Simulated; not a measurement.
# BSiH3SO: results and run times by method

BSiH3SO has 7 atoms, and is taken here as neutral and with spin multiplicity 1. A run at the CCSD(T)/def2-TZVPP level (188 basis functions) took 50 s, on 2 threads of an Arm Neoverse V2. Every run below took under a minute.

Neighbour distances include: Si–S 2.17 Å, Si–O 2.15 Å, B–O 1.20 Å, S–H 1.34 Å. Single points, run with an electronic-structure code. Settings: def2-TZVPP (188 functions). Each one ran with 2 threads of an Arm Neoverse V2.

| Method | Energy (hartree) | Correlation energy (hartree) | HOMO–LUMO gap (eV) | Wall time | Notes |
| --- | --- | --- | --- | --- | --- |
| PBE-D4 | −789.20506 | – | – | 2.1 s |  |
| r²SCAN-D4 | −789.52953 | – | – | 4.9 s |  |
| B3LYP-D4 | −789.69885 | – | – | 2.9 s |  |
| PBE0-D4 | −789.26314 | – | 4.59 | 2.8 s |  |
| ωB97M-V | −789.56849 | – | – | 10 s |  |
| CCSD(T) | −788.52356 | −0.68171 | – | 50 s | 12 frozen orbitals |

On like hardware and at like settings, r²SCAN-D4 took about 2.3 times as long as PBE-D4, ωB97M-V about 4.7 times and CCSD(T) about 24 times.

The CCSD(T) run was launched with `dft run in.yaml --threads 2 --pin off --events-out ev --progress --plain --max-ram 4352MiB`.

Times are wall-clock times, each measured once on a host shared with other jobs, which makes it rough. The times of the program are those of a development build of December 2026. Unless noted, its times include a search for a lower state from other starts. Results belong to these settings; their convergence is not shown here.
